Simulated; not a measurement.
# How long does CCSD take for AlBr2?

AlBr2 has 3 atoms, and is taken here with a charge of +1 and with spin multiplicity 1. A run at the CCSD/cc-pVTZ level (120 basis functions) needed 23 s, on 1 thread of an Arm Neoverse V2. Every run below took under a minute.

Neighbour distances: Al–Br 2.27 Å. Single points, run with an electronic-structure code. Each run used 1 thread of an Arm Neoverse V2.

| Method | Basis | Energy (hartree) | Correlation energy (hartree) | HOMO–LUMO gap (eV) | Wall time | Notes |
| --- | --- | --- | --- | --- | --- | --- |
| PBE | cc-pVTZ (120 functions) | −5389.72222 | – | 1.74 | 11 s |  |
| SVWN5 | cc-pVTZ (120 functions) | −5382.49433 | – | 1.68 | 6.9 s |  |
| r²SCAN | cc-pVTZ (120 functions) | −5390.57193 | – | 2.14 | 25 s |  |
| HF | cc-pVTZ (120 functions) | −5386.66553 | – | 9.17 | 6.0 s |  |
| B3LYP | 6-31G* (89 functions) | −5389.98098 | – | 3.02 | 7.2 s |  |
| PBE0 | cc-pVTZ (120 functions) | −5389.91854 | – | 3.62 | 16 s |  |
| MP2 | cc-pVTZ (120 functions) | −5387.15834 | −0.49282 | – | 7.8 s | 23 frozen orbitals |
| CCSD | cc-pVTZ (120 functions) | −5387.17793 | −0.51241 | – | 23 s | 23 frozen orbitals |

At the same numerical settings on the same kind of machine, r²SCAN/cc-pVTZ took about 2.4 times as long as PBE/cc-pVTZ, PBE0/cc-pVTZ about 1.5 times and MP2/cc-pVTZ about 0.74 times. A ratio under one can come from fewer iterations or a quieter host. No ratio to PBE/cc-pVTZ is drawn for B3LYP/6-31G* or CCSD/cc-pVTZ, since the runs differ in settings. MP2/cc-pVTZ gives 96 % of the correlation energy of CCSD/cc-pVTZ.

The CCSD/cc-pVTZ run was launched with `dft run run.yaml --threads 1 --pin off --max-ram 2610MiB --events-out events.jsonl --progress --plain --runs-dir runs`.

Each time is the wall time of a single run on a host shared with other jobs, which makes it rough. The program was a development build of December 2026, and later builds may differ in speed. Unless noted, its times include a search for a lower state from other starts. Results belong to these settings; their convergence is not shown here.
